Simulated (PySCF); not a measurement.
CeB2H8: results and run times by method

CeB2H8 has 11 atoms, and is taken here with a charge of +2 and with spin multiplicity 1. A run at the r²SCAN level (98 basis functions) needed 9.9 s in PySCF, on 2 threads of an Arm Neoverse V1, building on an earlier run. Every run below took under a minute.

Neighbour distances: Ce–B 2.37 Å, Ce–H 2.08 to 2.23 Å, B–H 1.20 to 1.30 Å. Single points with forces, run with PySCF 2.14.0. Settings: Ce lcecp-2-SVP with ECP46, B def2-SVP, H def2-SVP (98 functions); density fitting; started from an earlier run. Each one ran with 2 threads of an Arm Neoverse V1.

Method  Energy (hartree)  HOMO–LUMO gap (eV)  Wall time
TPSS    −92.33728         3.42                10 s
r²SCAN  −92.25414         3.66                9.9 s

No cost ratio is given, because of a start from an earlier run.

The r²SCAN run was launched with:
    OMP_NUM_THREADS=2 python run.py

Times are wall-clock times, each measured once on a shared host, where other jobs can slow it. Results belong to these settings; their convergence is not shown here.
